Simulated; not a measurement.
# What HF and r²SCAN cost for BGeNH5OCl

BGeNH5OCl (SMILES [BH2-]=[NH2+].[H][O+]=[Ge-][Cl]) has 10 atoms, and is taken here as neutral and with spin multiplicity 1. A run at the r²SCAN-D4/def2-SVP level (117 basis functions) took 2.7 s, on 2 threads of an Intel Xeon Platinum 8259CL (Cascade Lake). Every run below took under ten seconds.

Neighbour distances include: Ge–Cl 2.21 Å, Ge–O 1.78 Å, B–N 1.39 Å, O–H 0.96 Å. No bond of normal length joins BNH4 and GeHOCl, which come within 2.82 Å. Single points, computed with an electronic-structure code. Each run used 2 threads of an Intel Xeon Platinum 8259CL (Cascade Lake).
- r²SCAN-D4 (def2-SVP, 117 functions; no search from other starts): 2.7 s; energy −2694.49042 hartree, HOMO–LUMO gap 4.58 eV
- HF (STO-3G, 47 functions): 0.44 s; energy −2661.27246 hartree

No cost ratio is given, since the runs differ in settings.

The r²SCAN-D4/def2-SVP run was launched with `dft run input.yaml --threads 2 --pin off --max-ram 4350MiB --events-out events.jsonl --progress --plain --runs-dir runs`.

Times are wall-clock times, each measured once on a host shared with other jobs, which makes it rough. The times of the program are those of a development build of December 2026. Unless noted, its times include a search for a lower state from other starts. The results hold for the settings shown, and need not be converged.
